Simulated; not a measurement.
# SiH4SeO: results and run times by method

SiH4SeO has 7 atoms, and is taken here as neutral and with spin multiplicity 1. A run at the CCSD(T)/def2-TZVPP level (177 basis functions) took 65 s, on 2 threads of an Arm Neoverse V2. Every run below took under five minutes.

Neighbour distances include: Si–Se 2.35 Å, Si–O 2.10 Å, Se–H 1.47 Å, Si–H 1.51 Å. Single points, run with an electronic-structure code. Settings: def2-TZVPP (177 functions). Hardware for each run: 2 threads of an Arm Neoverse V2.
- PBE-D4: 2.2 s; energy −2768.12690 hartree
- r²SCAN-D4: 4.7 s; energy −2768.63484 hartree
- B3LYP-D4: 3.4 s; energy −2768.78163 hartree
- PBE0-D4: 3.4 s; energy −2768.22884 hartree, HOMO–LUMO gap 5.34 eV
- ωB97M-V: 11 s; energy −2768.52773 hartree
- CCSD(T) (15 frozen orbitals): 65 s; energy −2766.70199 hartree, correlation energy −0.70306 hartree

With matching settings and hardware, r²SCAN-D4 took about 2.1 times as long as PBE-D4, ωB97M-V about 4.8 times and CCSD(T) about 30 times.

The CCSD(T) run was launched with `dft run in.yaml --threads 2 --pin off --events-out ev --progress --plain --max-ram 4352MiB`.

Each time is the wall time of a single run on a host shared with other jobs, which makes it rough. The program was a development build of December 2026, and later builds may differ in speed. Unless noted, its times include a search for a lower state from other starts. The results hold for the settings shown, and need not be converged.
